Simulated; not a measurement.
# What PBE and r²SCAN cost for K2ZrF6

The system is a crystal of composition K2ZrF6. A run at the r²SCAN level (18 atoms, 4×4×4 k mesh) needed 93 s, on 1 thread of an Arm Neoverse V1.

Cell: 18 atoms, space group Cmcm, edges of 6.581, 6.581 and 6.883 Å, angles of 90°, 90° and 120.2°, 14.31 Å³ per atom. Single points with forces, stress, populations and field gradients, computed with an electronic-structure code. Settings: a 4×4×4 k mesh; no spin polarisation. Each one ran with 1 thread of an Arm Neoverse V1.
- PBE (plane waves to 420 eV with PAW): 44 s; gap 6.02 eV, pressure 3.4 GPa, largest force 0.133 eV/Å
- r²SCAN (plane waves to 500 eV with PAW): 93 s; gap 6.62 eV, pressure 0.0 GPa, largest force 0.059 eV/Å

No cost ratio is given, since the runs differ in settings.

The r²SCAN run was launched with `dft run input.yaml --threads 1 --pin off --max-ram 2560MiB --backend cpu --events-out ev --progress --plain --runs-dir out`.

Each time is the wall time of a single run on a host shared with other jobs, which makes it rough. The program was a development build of December 2026, and later builds may differ in speed. Gaps are read on the k mesh, which can miss the band edges. The results hold for the settings shown, and need not be converged.
